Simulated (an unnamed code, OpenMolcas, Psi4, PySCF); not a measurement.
SiHF: results and run times by method

SiHF has 3 atoms, and is taken here with a charge of +1 and with spin multiplicity 2. A run at the CCSD(T)/def2-TZVPPD level (105 basis functions) finished in 24 s in the unnamed code, on 1 thread of an Arm Neoverse V1. Every run below took under five minutes.

Neighbour distances: Si–F 1.61 Å, Si–H 1.54 Å. Single points, run with the unnamed code. Settings: unrestricted.

Method    Basis                        Energy (hartree)  Correlation energy (hartree)  Wall time  Hardware                         Notes
BLYP      def2-TZVPPD (105 functions)  −389.64004        –                             7.2 s      1 thread, Arm Neoverse V1
PBE       def2-TZVPPD (105 functions)  −389.39318        –                             5.7 s      1 thread, Arm Neoverse V1
r²SCAN    def2-TZVPPD (105 functions)  −389.56521        –                             13 s       1 thread, Arm Neoverse V1
HF        def2-TZVPPD (105 functions)  −388.68840        –                             4.2 s      1 thread, Arm Neoverse V1
B3LYP     def2-TZVPPD (105 functions)  −389.65623        –                             8.1 s      1 thread, Arm Neoverse V1
PBE0      def2-TZVPPD (105 functions)  −389.41367        –                             8.4 s      1 thread, Arm Neoverse V1
ωB97M-V   def2-TZVPPD (105 functions)  −389.59089        –                             52 s       1 thread, Arm Neoverse V1
B2PLYP    def2-TZVPPD (105 functions)  −389.46564        –                             11 s       1 thread, Arm Neoverse V1        6 frozen orbitals
MP2       def2-TZVPPD (105 functions)  −389.01524        −0.32684                      3.9 s      1 thread, Arm Neoverse V1        6 frozen orbitals
RPA@PBE   def2-TZVPPD (105 functions)  −389.19879        −0.54482                      9.3 s      1 thread, Arm Neoverse V1        6 frozen orbitals
CCSD(T)   def2-TZVPPD (105 functions)  −389.03824        −0.34983                      24 s       1 thread, Arm Neoverse V1        6 frozen orbitals
CCSDT     STO-3G (15 functions)        −384.03907        −0.09058                      0.64 s     1 thread, AMD EPYC 9R14 (Zen 4)  6 frozen orbitals
CCSDT(Q)  STO-3G (15 functions)        −384.04047        −0.09198                      1.4 s      1 thread, AMD EPYC 9R14 (Zen 4)  6 frozen orbitals
CCSDTQ    STO-3G (15 functions)        −384.03939        −0.09090                      30 s       1 thread, AMD EPYC 9R14 (Zen 4)  6 frozen orbitals
full CI   STO-3G (15 functions)        −384.03910        –                             0.28 s     1 thread, AMD EPYC 9R14 (Zen 4)  6 frozen orbitals

No ratio to PBE/def2-TZVPPD is drawn for the higher levels, because of different hardware or settings or searches for a lower state. MP2/def2-TZVPPD gives 93 % of the correlation energy of CCSD(T)/def2-TZVPPD.

The geometry is the same as above. Single points, run with Psi4 1.11. Settings: def2-TZVPPD (105 functions); unrestricted.

Method  Energy (hartree)  Correlation energy (hartree)  Notes
PBE     −389.39318        –
r²SCAN  −389.56520        –
HF      −388.68840        –                             also forces
PBE0    −389.41367        –
B2PLYP  −389.46565        –                             6 frozen orbitals; density fitting for correlation
MP2     −389.01524        −0.32684                      6 frozen orbitals
MP3     −389.01792        −0.32952                      6 frozen orbitals
CCSD    −389.02690        −0.33850                      6 frozen orbitals

MP2 gives 97 % of the correlation energy of CCSD.

The geometry is the same as above. Single points, run with OpenMolcas 26.06. Settings: def2-TZVPPD (105 functions); unrestricted. Each one ran with 1 thread of an Arm Neoverse V2.

Method  Energy (hartree)
PBE     −389.39318
r²SCAN  −389.56522
HF      −388.68840
PBE0    −389.41367

The geometry is the same as above. Single points, run with PySCF 2.14.0. Settings: STO-6G (15 functions); unrestricted. Each one ran with 1 thread of an Arm Neoverse N1.

Method   Energy (hartree)  Correlation energy (hartree)  Notes
PBE      −387.80794        –
r²SCAN   −388.01965        –
B3LYP    −388.05462        –
B2PLYP   −387.81385        –                             6 frozen orbitals
MP2      −387.21805        −0.06009                      6 frozen orbitals
CISD     −387.23650        −0.07854                      6 frozen orbitals
CCSD(T)  −387.24575        −0.08779                      6 frozen orbitals
CCSDT    −387.24699        −0.08903                      6 frozen orbitals

CCSDT lies 1.24 millihartree below CCSD(T).

The CCSD(T)/def2-TZVPPD run was launched with:
    dft run job.yaml --threads 1 --pin off --max-ram 3480MiB --events-out events.jsonl --progress --plain --runs-dir runs

Times are wall-clock times, each measured once on a host shared with other jobs, which makes it rough. The unnamed code was a development build of December 2026, and later builds may differ in speed. Unless noted, its times include a search for a lower state from other starts. The results hold for the settings shown, and need not be converged.
